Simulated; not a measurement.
# B13N13H30 at 2 levels of theory: results, times and hardware

B13N13H30 has 56 atoms, and is taken here with a charge of −1 and with spin multiplicity 2. A run at the PBE0-D4/def2-TZVP level (986 basis functions) took 21 s, on one NVIDIA H100 GPU and 2 threads of an AMD EPYC 7R13 (Zen 3). Every run below took under a minute.

Neighbour distances: B–N 1.54 to 1.60 Å, N–H 1.03 Å, B–H 1.22 to 1.23 Å. Single points, run with an electronic-structure code. Settings: def2-TZVP (986 functions); unrestricted; no search from other starts; density fitting. Hardware for each run: one NVIDIA H100 GPU and 2 threads of an AMD EPYC 7R13 (Zen 3).

| Method | Energy (hartree) | Wall time | Notes |
| --- | --- | --- | --- |
| PBE-D4 | −1052.96081 | 16 s | started from an earlier run |
| PBE0-D4 | −1053.11221 | 21 s |  |

No ratio is drawn from the two times, since the runs differ in settings. The highest filled level lies above zero in at least one run, where the extra charge is then held only by the finite basis.

The PBE0-D4 run was launched with `dft run in.yaml --threads 2 --pin off --events-out ev --progress --plain --max-ram 22528MiB --backend cuda --devices 0, --max-vram 18GiB`.

Each time is the wall time of a single run on a host shared with other jobs, which makes it rough. Other jobs may have used the GPU too. The times of the program are those of a development build of December 2026. Results belong to these settings; their convergence is not shown here.
